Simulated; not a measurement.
# In3B: results and run times by method

The system is a crystal of composition In3B. A relaxation of cell and atoms at the r²SCAN level (4 atoms, 4×4×4 k mesh) needed 22 s, on 1 thread of an Arm Neoverse V1. Every run below took under a minute.

Starting cell: 4 atoms, space group Pm-3m, edges of 4.261 Å, angles of 90°, 19.34 Å³ per atom. Relaxations of cell and atoms, computed with an electronic-structure code. Settings: a 4×4×4 k mesh; no spin polarisation.
- PBE (plane waves to 420 eV with PAW): 4.4 s on 1 thread of an Arm Neoverse V2; relaxed volume 22.30 Å³/atom, no gap
- r²SCAN (plane waves to 500 eV with PAW): 22 s on 1 thread of an Arm Neoverse V1; relaxed volume 21.75 Å³/atom, no gap

No cost ratio is given, since the runs differ in hardware and settings.

The r²SCAN run was launched with `dft run input.yaml --threads 1 --pin off --max-ram 2560MiB --backend cpu --events-out ev --progress --plain --runs-dir out`.

Each time is the wall time of a single run on a shared host, where other jobs can slow it. The times of the program are those of a development build of December 2026. Results belong to these settings; their convergence is not shown here.
